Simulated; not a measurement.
What HF and r²SCAN cost for GaGeSiH6

GaGeSiH6 (SMILES [SiH3][GeH+][GaH2]) has 9 atoms, and is taken here with a charge of +1 and with spin multiplicity 1. A run at the r²SCAN-D4/def2-SVP level (112 basis functions) needed 1.9 s, on 1 thread of an Intel Xeon 6975P-C (Granite Rapids). Every run below took under ten seconds.

Neighbour distances include: Ga–Ge 2.65 Å, Ge–Si 2.52 Å, Ge–H 1.61 Å, Ga–H 1.60 Å. Single points, computed with an electronic-structure code. Hardware for each run: 1 thread of an Intel Xeon 6975P-C (Granite Rapids).

Method     Basis                     Energy (hartree)  HOMO–LUMO gap (eV)  Wall time  Notes
r²SCAN-D4  def2-SVP (112 functions)  −4293.98467       2.64                1.9 s      no search from other starts
HF         STO-3G (51 functions)     −4241.50125       –                   0.84 s

No cost ratio is given, since the runs differ in settings.

The r²SCAN-D4/def2-SVP run was launched with:
    dft run input.yaml --threads 1 --pin off --max-ram 2610MiB --events-out events.jsonl --progress --plain --runs-dir runs

Each time is the wall time of a single run on a host shared with other jobs, which makes it rough. The program was a development build of December 2026, and later builds may differ in speed. Unless noted, its times include a search for a lower state from other starts. The results hold for the settings shown, and need not be converged.
